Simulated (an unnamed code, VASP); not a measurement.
# The cost of calculations on NaCaIrH6

The system is a crystal of composition NaCaIrH6. A run at the r²SCAN level (9 atoms, 4×4×4 k mesh) needed 58 s in VASP, with 1 MPI rank on an Intel Xeon 6975P-C (Granite Rapids).

Cell: 9 atoms, space group F-43m, edges of 5.110 Å, angles of 60°, 10.48 Å³ per atom. Single points with forces and stress, run with VASP 6.6.1. Settings: no spin polarisation.

| Method | Basis | k mesh | Gap (eV) | Pressure (GPa) | Largest force (eV/Å) | Wall time | Hardware | Notes |
| --- | --- | --- | --- | --- | --- | --- | --- | --- |
| PBEsol | PAW (Ca_sv, H, Ir, Na_pv), 500 eV | 8×8×8 | 3.24 | −2.1 | 0.058 | 65 s | 1 MPI rank, AMD EPYC (Zen 5) | also fields on a grid |
| r²SCAN | PAW (Ca_sv, H, Ir, Na_pv), 520 eV | 4×4×4 | 3.73 | −1.6 | 0.141 | 58 s | 1 MPI rank, Intel Xeon 6975P-C (Granite Rapids) |  |

No cost ratio is given, since the runs differ in hardware and settings. The time of r²SCAN includes a first step with PBE, which took 15 s.

The starting cell is the same as above. Relaxation of cell and atoms, computed with the unnamed code. Settings: plane waves to 500 eV with PAW; a 6×6×6 k mesh; no spin polarisation; r²SCAN. Result: relaxed volume 10.27 Å³/atom, gap 3.83 eV.

Each step of the r²SCAN (VASP) run was launched with `mpirun -np 1 vasp_std > vasp.out`.

Each time is the wall time of a single run on a host shared with other jobs, which makes it rough. The unnamed code was a development build of December 2026. Gaps are read on the k mesh, which can miss the band edges. The results hold for the settings shown, and need not be converged.
